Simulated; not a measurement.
# BSi2H3O: results and run times by method

BSi2H3O (SMILES B1O[Si][SiH2]1) has 7 atoms, and is taken here as neutral and with spin multiplicity 1. A run at the CCSD(T)/def2-TZVP level (154 basis functions) finished in 18 s, on 2 threads of an Arm Neoverse V1. Every run below took under a minute.

Neighbour distances include: Si–Si 2.42 Å, Si–O 1.74 Å, B–Si 2.02 Å, B–O 1.38 Å. Single points, run with an electronic-structure code. Each one ran with 2 threads of an Arm Neoverse V1.
- PBE0 (def2-TZVPD, 190 functions; also forces): 4.8 s; energy −680.55282 hartree, HOMO–LUMO gap 3.42 eV, dipole 0.99 D
- CCSD(T) (def2-TZVP, 154 functions; 12 frozen orbitals): 18 s; energy −679.81068 hartree, correlation energy −0.60267 hartree

No ratio is drawn from the two times, since the runs differ in settings.

Another geometry was used too. Neighbour distances include: Si–Si 2.38 Å, Si–O 1.72 Å, B–Si 1.98 Å, B–O 1.35 Å. Single point, computed with an electronic-structure code. Settings: def2-SVP (79 functions); no search from other starts. r²SCAN-D4 took 1.3 s on 2 threads of an Arm Neoverse V1. Result: energy −680.47418 hartree.

The CCSD(T)/def2-TZVP run was launched with `dft run input.yaml --threads 2 --pin off --max-ram 4350MiB --events-out events.jsonl --progress --plain --runs-dir runs`.

Times are wall-clock times, each measured once on a shared host, where other jobs can slow it. The times of the program are those of a development build of December 2026. Unless noted, its times include a search for a lower state from other starts. Results belong to these settings; their convergence is not shown here.
